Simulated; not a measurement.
# The cost of calculations on Ca2TiO4

The system is a crystal of composition Ca2TiO4. A run at the HSE06 level (7 atoms, 6×6×6 k mesh) finished in 95 s, on 4 threads of an AMD EPYC 9R45 (Zen 5). Every run below took under five minutes.

Cell: 7 atoms, space group I4/mmm, edges of 6.527 Å, angles of 146°, 146° and 48.9°, 12.37 Å³ per atom. Single points with forces, stress and bands on a path, computed with an electronic-structure code. Settings: no spin polarisation. Each one ran with 4 threads of an AMD EPYC 9R45 (Zen 5).

| Method | Basis | k mesh | Gap (eV) | Pressure (GPa) | Largest force (eV/Å) | Wall time | Notes |
| --- | --- | --- | --- | --- | --- | --- | --- |
| PBE | PAW, 420 eV | 10×10×10 | 1.96 | 3.6 | 0.189 | 2.5 s | also fields on a grid |
| r²SCAN | PAW, 500 eV | 10×10×10 | 2.35 | 0.0 | 0.002 | 6.1 s | also fields on a grid |
| HSE06 | PAW, 420 eV | 6×6×6 | 3.44 | −0.8 | 0.227 | 95 s | also fields on a grid |
| PBE0 | PAW, 420 eV | 6×6×6 | 4.19 | −0.9 | 0.232 | 90 s |  |

No ratio to PBE is drawn for r²SCAN, HSE06 or PBE0, since the runs differ in settings.

Starting cell: 7 atoms, space group I4/mmm, edges of 6.566 Å, angles of 145.9°, 145.9° and 49°, 12.66 Å³ per atom. Relaxations of cell and atoms, computed with an electronic-structure code. Settings: no spin polarisation.

| Method | Basis | k mesh | Relaxed volume (Å³/atom) | Gap (eV) | Wall time | Hardware |
| --- | --- | --- | --- | --- | --- | --- |
| PBE | PAW, 420 eV | 10×10×10 | 12.66 | 1.91 | 47 s | 1 thread, Intel Xeon 6975P-C (Granite Rapids) |
| r²SCAN | PAW, 500 eV | 8×8×8 | 12.37 | 2.35 | 13 s | 4 threads, AMD EPYC 9R45 (Zen 5) |

No ratio is drawn from the two times, since the runs differ in hardware and settings.

The HSE06 run was launched with `dft run input.yaml --threads 4 --pin off --max-ram 5529MiB --backend cpu --events-out ev --progress --plain --runs-dir out`.

Times are wall-clock times, each measured once on a host shared with other jobs, which makes it rough. The times of the program are those of a development build of December 2026. Gaps are read on the k mesh, which can miss the band edges. Results belong to these settings; their convergence is not shown here.
